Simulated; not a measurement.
# Si2NH3Cl: results and run times by method

Si2NH3Cl has 7 atoms, and is taken here with a charge of +1 and with spin multiplicity 1. A run at the r²SCAN-D4/def2-SVP level (83 basis functions) needed 1.6 s, on 2 threads of an Arm Neoverse V2. Every run below took under ten seconds.

Neighbour distances include: Si–Si 2.31 Å, Si–N 1.74 to 1.75 Å, Cl–H 1.28 Å, Si–H 1.46 Å. No bond of normal length joins HCl and Si2NH2, which come within 2.79 Å. Single points, run with an electronic-structure code. Hardware for each run: 2 threads of an Arm Neoverse V2.

| Method | Basis | Energy (hartree) | HOMO–LUMO gap (eV) | Wall time | Notes |
| --- | --- | --- | --- | --- | --- |
| r²SCAN-D4 | def2-SVP (83 functions) | −1094.96536 | 3.40 | 1.6 s | no search from other starts |
| HF | STO-3G (35 functions) | −1081.06378 | – | 0.14 s |  |

No cost ratio is given, since the runs differ in settings.

The r²SCAN-D4/def2-SVP run was launched with `dft run input.yaml --threads 2 --pin off --max-ram 4350MiB --events-out events.jsonl --progress --plain --runs-dir runs`.

Each time is the wall time of a single run on a host shared with other jobs, which makes it rough. The program was a development build of December 2026, and later builds may differ in speed. Unless noted, its times include a search for a lower state from other starts. The results hold for the settings shown, and need not be converged.
